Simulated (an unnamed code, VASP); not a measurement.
# Timings for DySe: PBE and r²SCAN

The system is a crystal of composition DySe. A run at the r²SCAN level (2 atoms, 6×6×6 k mesh) finished in 26 min in VASP, with 1 MPI rank on an AMD EPYC 7R13 (Zen 3).

Starting cell: 2 atoms, space group Fm-3m, edges of 4.058 Å, angles of 60°, 23.63 Å³ per atom. Relaxation of cell and atoms, computed with the unnamed code. Settings: plane waves to 630 eV with PAW (another set); a 16×16×16 k mesh; no spin polarisation; PBE. Result: relaxed volume 23.83 Å³/atom, no gap.

Another cell: 2 atoms, space group Fm-3m, edges of 4.004 Å, angles of 60°, 22.69 Å³ per atom. Single point, computed with VASP 6.6.1. Settings: plane waves to 800 eV with PAW (Dy, Se); a 6×6×6 k mesh; no spin polarisation; symmetry off. r²SCAN took 26 min with 1 MPI rank on an AMD EPYC 7R13 (Zen 3). Result: no gap, pressure 6.5 GPa.

The time of r²SCAN includes a first step with PBE, which took 5.4 min. A busy host probably lengthened the run of r²SCAN.

Each step of the r²SCAN run was launched with `mpirun -np 1 vasp_std > vasp.out`.

Each time is the wall time of a single run on a shared host, where other jobs can slow it. The unnamed code was a development build of December 2026. Results belong to these settings; their convergence is not shown here.
